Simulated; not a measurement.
# GaSiNH4F at 4 levels of theory: results, times and hardware

GaSiNH4F has 8 atoms, and is taken here with a charge of +1 and with spin multiplicity 1. A run at the CCSD(T)/def2-SVP level (98 basis functions) needed 7.2 s, on 2 threads of an AMD EPYC 7R43 (Zen 3). Every run below took under ten seconds.

Neighbour distances include: Ga–F 2.11 Å, Si–F 1.76 Å, Si–N 1.68 Å, Si–H 1.47 Å. Single points, computed with an electronic-structure code. Each run used 2 threads of an AMD EPYC 7R43 (Zen 3).

| Method | Basis | Energy (hartree) | Correlation energy (hartree) | HOMO–LUMO gap (eV) | Wall time | Notes |
| --- | --- | --- | --- | --- | --- | --- |
| PBE0 | def2-TZVPD (210 functions) | −2370.75440 | – | 5.72 | 9.0 s | also forces |
| MP2 | def2-TZVPP (208 functions) | −2369.15090 | −0.76724 | – | 5.1 s | 16 frozen orbitals |
| CCSD(T) | def2-SVP (98 functions) | −2368.50729 | −0.67284 | – | 7.2 s | 16 frozen orbitals |

No ratio to PBE0/def2-TZVPD is drawn for MP2/def2-TZVPP or CCSD(T)/def2-SVP, since the runs differ in settings.

Another geometry was used too. Neighbour distances include: Ga–F 2.10 Å, Si–F 1.97 Å, Si–N 1.68 Å, Si–H 1.45 Å. Single point, computed with an electronic-structure code. Settings: def2-SVP (98 functions); no search from other starts. r²SCAN-D4 took 1.8 s on 2 threads of an AMD EPYC 7R43 (Zen 3). Result: energy −2370.62390 hartree, HOMO–LUMO gap 4.66 eV.

The CCSD(T)/def2-SVP run was launched with `dft run input.yaml --threads 2 --pin off --max-ram 4350MiB --events-out events.jsonl --progress --plain --runs-dir runs`.

Times are wall-clock times, each measured once on a shared host, where other jobs can slow it. The program was a development build of December 2026, and later builds may differ in speed. Unless noted, its times include a search for a lower state from other starts. The results hold for the settings shown, and need not be converged.
